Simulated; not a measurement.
# How long does PBE0 take for C3H2NNa?

C3H2NNa has 7 atoms, and is taken here as neutral and with spin multiplicity 3, which need not be its ground state. A run at the PBE0/def2-TZVPD level (201 basis functions) needed 24 s, on 1 thread of an Intel Xeon 6975P-C (Granite Rapids).

Neighbour distances include: Na–N 2.63 Å, Na–C 2.37 to 2.38 Å, C–N 1.18 Å, C–C 1.34 to 1.41 Å. Single point, run with an electronic-structure code. Settings: def2-TZVPD (201 functions); unrestricted. PBE0 took 24 s on 1 thread of an Intel Xeon 6975P-C (Granite Rapids). Result: energy −332.16325 hartree.

Another geometry was used too. Neighbour distances include: Na–N 2.36 Å, Na–C 2.23 to 2.37 Å, C–N 1.17 Å, C–C 1.33 to 1.38 Å. Single point, run with an electronic-structure code. Settings: def2-SVP (81 functions); unrestricted; no search from other starts. r²SCAN-D4 took 3.3 s on 1 thread of an Intel Xeon 6975P-C (Granite Rapids). Result: energy −332.09347 hartree.

The PBE0/def2-TZVPD run was launched with `dft run input.yaml --threads 1 --pin off --max-ram 2610MiB --events-out events.jsonl --progress --plain --runs-dir runs`.

Each time is the wall time of a single run on a host shared with other jobs, which makes it rough. The times of the program are those of a development build of December 2026. Unless noted, its times include a search for a lower state from other starts. Results belong to these settings; their convergence is not shown here.
